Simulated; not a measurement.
# Mo23Te49: results and run times by method

The system is a supercell of composition Mo23Te49. A run at the HSE06 level (72 atoms, 1×1×1 shifted k mesh) needed 2.8 min, on one NVIDIA H100 GPU and 4 threads of an AMD EPYC 7R13 (Zen 3), building on an earlier run.

Cell: 72 atoms, edges of 12.031, 12.031 and 13.773 Å, angles of 90°, 90° and 120°, 23.98 Å³ per atom. Single points with forces, computed with an electronic-structure code. Settings: spin-polarised; total moment held. Each run used one NVIDIA H100 GPU and 4 threads of an AMD EPYC 7R13 (Zen 3).

| Method | Basis | k mesh | Gap (eV) | Largest force (eV/Å) | Net moment (μB) | Wall time | Notes |
| --- | --- | --- | --- | --- | --- | --- | --- |
| PBE | PAW (an earlier set), 420 eV | 2×2×2 shifted | none | 0.287 | 2.00 | 50 s | started from an earlier run; also populations, field gradients and analysis of states |
| r²SCAN | PAW (an earlier set), 500 eV | 2×2×2 shifted | 0.11 | 0.334 | 2.00 | 41 s |  |
| HSE06 | PAW (an earlier set), 420 eV | 1×1×1 shifted | – | 0.595 | – | 2.8 min | started from an earlier run; also populations, field gradients and analysis of states |

No ratio to PBE is drawn for r²SCAN or HSE06, since the runs differ in settings. At one k point in this cell, the results of HSE06 may be off.

Each time is the wall time of a single run on a host shared with other jobs, which makes it rough. Other jobs may have used the GPU too. The program was a development build of December 2026, and later builds may differ in speed. With spin, its times can include a search for a lower state. Gaps lie between the cell's highest filled and lowest empty level on the k mesh. The results hold for the settings shown, and need not be converged.
